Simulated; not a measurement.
# What HF and r²SCAN cost for C5H7NO

C5H7NO (SMILES Cc1ccn(O)c1) has 14 atoms, and is taken here as neutral and with spin multiplicity 1. A run at the r²SCAN-D4/def2-SVP level (133 basis functions) took 5.4 s, on 2 threads of an Intel Xeon at 2.5 GHz (Skylake/Cascade Lake). Every run below took under ten seconds.

Neighbour distances include: N–O 1.38 Å, C–N 1.35 to 1.36 Å, C–C 1.37 to 1.49 Å, O–H 0.97 Å. Single points, run with an electronic-structure code. Each one ran with 2 threads of an Intel Xeon at 2.5 GHz (Skylake/Cascade Lake).

| Method | Basis | Energy (hartree) | HOMO–LUMO gap (eV) | Wall time | Notes |
| --- | --- | --- | --- | --- | --- |
| r²SCAN-D4 | def2-SVP (133 functions) | −324.22421 | 5.49 | 5.4 s | no search from other starts |
| HF | STO-3G (42 functions) | −318.60600 | – | 0.67 s |  |

No ratio is drawn from the two times, since the runs differ in settings.

The r²SCAN-D4/def2-SVP run was launched with `dft run input.yaml --threads 2 --pin off --max-ram 5220MiB --events-out events.jsonl --progress --plain --runs-dir runs`.

Times are wall-clock times, each measured once on a host shared with other jobs, which makes it rough. The program was a development build of December 2026, and later builds may differ in speed. Unless noted, its times include a search for a lower state from other starts. Results belong to these settings; their convergence is not shown here.
